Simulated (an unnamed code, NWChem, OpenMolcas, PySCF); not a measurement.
# Timings for SiH4Se: PBE, CCSD(T) and more

SiH4Se has 6 atoms, and is taken here as neutral and with spin multiplicity 1. A run at the CCSD(T)/def2-TZVPP level (146 basis functions) finished in 15 s in the unnamed code, on 2 threads of an Arm Neoverse V1.

Neighbour distances: Si–Se 2.28 Å, Se–H 1.47 Å, Si–H 1.48 Å. Single points, computed with the unnamed code. Each one ran with 2 threads of an Arm Neoverse V1.

| Method | Basis | Energy (hartree) | Correlation energy (hartree) | HOMO–LUMO gap (eV) | Wall time | Notes |
| --- | --- | --- | --- | --- | --- | --- |
| BLYP-D4 | def2-TZVPP (146 functions) | −2693.50709 | – | – | 1.2 s |  |
| PBE-D4 | def2-TZVPP (146 functions) | −2692.95746 | – | – | 1.2 s |  |
| B97M-V | def2-TZVPP (146 functions) | −2692.96167 | – | – | 5.5 s |  |
| r²SCAN-D4 | def2-TZVPP (146 functions) | −2693.43521 | – | – | 2.7 s |  |
| B3LYP-D4 | def2-TZVPP (146 functions) | −2693.54418 | – | – | 1.9 s |  |
| PBE0-D4 | def2-TZVPP (146 functions) | −2693.06797 | – | 7.00 | 1.9 s |  |
| ωB97M-V | def2-TZVPP (146 functions) | −2693.30393 | – | – | 6.5 s |  |
| PBE-QIDH | def2-TZVPP (146 functions) | −2692.66368 | – | – | 3.1 s | 14 frozen orbitals |
| MP2 | def2-QZVPP (279 functions) | −2691.91496 | −0.72151 | – | 8.5 s | 14 frozen orbitals |
| RPA@PBE | def2-TZVPP (146 functions) | −2691.79908 | −0.69793 | – | 2.4 s | 14 frozen orbitals |
| CCSD(T) | def2-TZVPP (146 functions) | −2691.59067 | −0.45392 | – | 15 s | 14 frozen orbitals |

With matching settings and hardware, PBE-QIDH/def2-TZVPP took about 2.4 times as long as PBE-D4/def2-TZVPP, RPA@PBE/def2-TZVPP about 1.9 times and CCSD(T)/def2-TZVPP about 12 times. No ratio to PBE-D4/def2-TZVPP is drawn for MP2/def2-QZVPP, since the runs differ in settings.

Neighbour distances: Si–Se 2.28 Å, Se–H 1.47 Å, Si–H 1.48 Å. The geometry need not be a minimum. Single points, computed with PySCF 2.14.0.

| Method | Basis | Energy (hartree) | Correlation energy (hartree) | HOMO–LUMO gap (eV) | Dipole (D) | Hardware | Notes |
| --- | --- | --- | --- | --- | --- | --- | --- |
| PBE | def2-SVP (70 functions) | −2692.55275 | – | 5.15 | 0.88 | 1 thread, Intel Xeon at 2.5 GHz (Skylake/Cascade Lake) | also forces |
| HF | def2-SVP (70 functions) | −2690.73365 | – | 13.33 | 1.18 | 1 thread, Intel Xeon at 2.5 GHz (Skylake/Cascade Lake) | also forces |
| PBE0 | def2-SVP (70 functions) | −2692.66564 | – | 7.23 | 1.00 | 1 thread, Intel Xeon at 2.5 GHz (Skylake/Cascade Lake) | also forces |
| B2PLYP | cc-pVDZ (65 functions) | −2692.87110 | – | – | – | 1 thread, Intel Xeon at 2.5 GHz (Skylake/Cascade Lake) | 14 frozen orbitals |
| MP2 | ccECP-cc-pVDZ (46 functions) | −15.48884 | −0.22491 | – | – | 1 thread, Arm Neoverse V1 | core potential |

No ratio to PBE/def2-SVP is drawn for PBE0/def2-SVP, B2PLYP/cc-pVDZ or MP2/ccECP-cc-pVDZ, because of different hardware or settings or possibly different loads on the hosts.

The geometry is the same as just above. Single points, computed with OpenMolcas 26.06. Each one ran with 1 thread of an Arm Neoverse V1.

| Method | Basis | Energy (hartree) | HOMO–LUMO gap (eV) | Dipole (D) | Notes |
| --- | --- | --- | --- | --- | --- |
| PBE | def2-SVP (70 functions) | −2692.55275 | 5.15 | 0.88 | also forces |
| HF | def2-SVP (70 functions) | −2690.73365 | 13.33 | 1.18 | also forces |
| PBE0 | def2-SVP (70 functions) | −2692.66564 | 7.23 | 1.00 | also forces |
| B2PLYP | cc-pVDZ (65 functions) | −2692.87110 | – | – | 14 frozen orbitals |

On like hardware and at like settings, PBE0/def2-SVP took about as long as PBE/def2-SVP. No ratio to PBE/def2-SVP is drawn for B2PLYP/cc-pVDZ, since the runs differ in settings.

The geometry is the same as just above. Single points, computed with NWChem 7.3.0.

| Method | Basis | Energy (hartree) | Correlation energy (hartree) | Dipole (D) | Hardware | Notes |
| --- | --- | --- | --- | --- | --- | --- |
| r²SCAN-D3(BJ) | pcseg-1 (65 functions) | −2693.13096 | – | 1.13 | 1 thread, AMD EPYC 9R45 (Zen 5) |  |
| PBE0 | 6-31G* | −2692.73098 | – | – | 1 thread, AMD EPYC 7571 |  |
| MP2 | 3-21G (43 functions) | −2678.28669 | −0.10564 | – | 1 thread, AMD EPYC 7571 | 14 frozen orbitals |

No ratio to r²SCAN-D3(BJ)/pcseg-1 is drawn for PBE0/6-31G* or MP2/3-21G, since the runs differ in hardware and settings.

The CCSD(T)/def2-TZVPP run was launched with `dft run in.yaml --threads 2 --pin off --events-out ev --progress --plain --max-ram 4352MiB`.

Times are wall-clock times, each measured once on a host shared with other jobs, which makes it rough. The times of the unnamed code are those of a development build of December 2026. Unless noted, its times include a search for a lower state from other starts. The results hold for the settings shown, and need not be converged.
